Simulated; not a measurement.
# The cost of calculations on C4H6BrCl

C4H6BrCl (SMILES ClCC=CCBr) has 12 atoms, and is taken here as neutral and with spin multiplicity 1. A run at the r²SCAN-D4/def2-SVP level (136 basis functions) needed 1.8 s, on 4 threads of an Arm Neoverse V1. Every run below took under ten seconds.

Neighbour distances: C–Br 1.98 Å, C–Cl 1.80 Å, C–C 1.33 to 1.48 Å, C–H 1.08 to 1.09 Å. Single points, run with an electronic-structure code. Hardware for each run: 4 threads of an Arm Neoverse V1.
- r²SCAN-D4 (def2-SVP, 136 functions; no search from other starts): 1.8 s; energy −3189.66719 hartree
- HF (STO-3G, 53 functions): 0.20 s; energy −3152.33015 hartree

No ratio is drawn from the two times, since the runs differ in settings.

The r²SCAN-D4/def2-SVP run was launched with `dft run input.yaml --threads 4 --pin off --max-ram 7830MiB --events-out events.jsonl --progress --plain --runs-dir runs`.

Each time is the wall time of a single run on a shared host, where other jobs can slow it. The program was a development build of December 2026, and later builds may differ in speed. Unless noted, its times include a search for a lower state from other starts. The results hold for the settings shown, and need not be converged.
